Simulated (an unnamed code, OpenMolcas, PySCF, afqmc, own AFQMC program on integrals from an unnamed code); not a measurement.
# BN at 18 levels of theory: results, times and hardware

BN has 2 atoms, and is taken here as neutral and with spin multiplicity 1.

Neighbour distances: B–N 1.26 Å. The geometry need not be a minimum. Single points, run with the unnamed code.

| Method | Basis | Energy (hartree) | Correlation energy (hartree) | Wall time | Hardware | Notes |
| --- | --- | --- | --- | --- | --- | --- |
| BLYP | def2-QZVPP (114 functions) | −79.42730 | – | 18 s | 1 thread, Arm Neoverse V1 | unrestricted |
| PBE | def2-QZVPP (114 functions) | −79.33423 | – | 17 s | 1 thread, Arm Neoverse V1 | unrestricted |
| B97M-V | def2-QZVPP (114 functions) | −79.43468 | – | 48 s | 1 thread, Arm Neoverse V1 | unrestricted |
| r²SCAN | def2-QZVPP (114 functions) | −79.39227 | – | 42 s | 1 thread, Arm Neoverse V1 | unrestricted |
| HF | def2-QZVPP (114 functions) | −79.01719 | – | 4.3 s | 1 thread, Arm Neoverse V1 | unrestricted |
| B3LYP | def2-QZVPP (114 functions) | −79.44115 | – | 11 s | 1 thread, Arm Neoverse V1 | unrestricted |
| PBE0 | def2-QZVPP (114 functions) | −79.33394 | – | 10 s | 1 thread, Arm Neoverse V1 | unrestricted |
| ωB97M-V | def2-QZVPP (114 functions) | −79.40732 | – | 31 s | 1 thread, Arm Neoverse V1 | unrestricted |
| B2PLYP | def2-QZVPP (114 functions) | −79.37497 | – | 16 s | 1 thread, Arm Neoverse V1 | 2 frozen orbitals; unrestricted |
| RPA@PBE | 6-31G (18 functions) | −79.16529 | −0.29857 | 3.8 s | 1 thread, Arm Neoverse V1 | 2 frozen orbitals; unrestricted |
| MRCISD+Q(2,2) | 6-31G (18 functions) | −79.09269 | – | 0.33 s | 1 thread, Arm Neoverse V2 | frozen core |
| BCCD(T) | 6-31G (18 functions) | −79.10800 | −0.25561 | 0.66 s | 1 thread, Arm Neoverse V1 | 2 frozen orbitals |
| full CI | 6-31G (18 functions) | −79.10827 | – | 6.0 s | 1 thread, Arm Neoverse V1 | 2 frozen orbitals |
| full CI | 6-31G (18 functions) | −79.10827 | – | 19 s | 1 × NVIDIA H100 + 1 thread, AMD EPYC 7R13 (Zen 3) | 2 frozen orbitals |

No ratio to PBE/def2-QZVPP is drawn for the higher levels, because of different hardware or settings or searches for a lower state. ⟨S²⟩ of the unrestricted determinant reaches 1.14, against 0.00 for a pure spin state. The T1 diagnostic reaches 0.080, so coupled cluster is less dependable here than usual.

Another geometry was used too. Neighbour distances: B–N 1.32 Å. Single points, computed with PySCF 2.14.0. Settings: STO-3G (10 functions). Each run used 1 thread of an Arm Neoverse V2.

| Method | Energy (hartree) | Correlation energy (hartree) | HOMO–LUMO gap (eV) | Dipole (D) | Notes |
| --- | --- | --- | --- | --- | --- |
| PBE | −78.25407 | – | 0.45 | 2.23 |  |
| r²SCAN | −78.30336 | – | 0.80 | 2.39 |  |
| B3LYP | −78.33936 | – | 2.38 | 2.41 |  |
| B2PLYP | −78.25930 | – | – | – | 2 frozen orbitals |
| MP2 | −78.06103 | −0.22493 | – | – | 2 frozen orbitals |
| CISD | −78.03063 | −0.19452 | – | – | 2 frozen orbitals |
| CCSD(T) | −78.07232 | −0.23621 | – | – | 2 frozen orbitals |
| CCSDTQ | −78.07294 | −0.23684 | – | – | 2 frozen orbitals |

No ratio to PBE is drawn for the higher levels, because of a very short run. CCSDTQ lies 0.62 millihartree below CCSD(T). The T1 diagnostic reaches 0.060, so coupled cluster is less dependable here than usual.

Neighbour distances: B–N 1.26 Å. Single point, run with afqmc (an in-house AFQMC program). Settings: aug-cc-pVTZ (92 functions); 8 correlated electrons; integrals made beforehand. AFQMC/HF (phaseless, with the HF trial state; statistical error 2.03 millihartree) result: energy −79.25696 hartree.

Another geometry was used too. Neighbour distances: B–N 1.27 Å. Single points, computed with OpenMolcas 26.06. Settings: STO-3G (10 functions). Hardware for each run: 1 thread of an Arm Neoverse V1.

| Method | Energy (hartree) | Correlation energy (hartree) | HOMO–LUMO gap (eV) | Dipole (D) | Notes |
| --- | --- | --- | --- | --- | --- |
| PBE | −78.25513 | – | 0.68 | 2.25 |  |
| r²SCAN | −78.30576 | – | 1.06 | 2.42 |  |
| HF | −77.84485 | – | 10.59 | 3.33 |  |
| PBE0 | −78.24475 | – | 3.14 | 2.53 |  |
| B2PLYP | −78.25965 | – | – | – | 2 frozen orbitals |
| MP2 | −78.05665 | −0.21180 | – | – | 2 frozen orbitals |
| CISD | −78.03353 | −0.18868 | – | – | 2 frozen orbitals |
| CCSD(T) | −78.07612 | −0.23127 | – | – | 2 frozen orbitals |

No ratio to PBE is drawn for the higher levels, because of a very short run. MP2 gives 92 % of the correlation energy of CCSD(T).

The AFQMC/HF/aug-cc-pVTZ run was launched with `afqmc ham --method phaseless --trial hf --walkers 1600 --populations 20 --least-time 40 --time-step 0.005 --steps-per-block 20 --equilibration-blocks 112 --max-blocks 4000 --target-error 0.0008500000000000001 --factor-cut 1e-05 --seed 9569 --taylor-order 6`.

Times are wall-clock times, each measured once on a host shared with other jobs, which makes it rough. Other jobs may have used the GPU too. The unnamed code was a development build of December 2026, and later builds may differ in speed. Unless noted, its times include a search for a lower state from other starts. The results hold for the settings shown, and need not be converged.
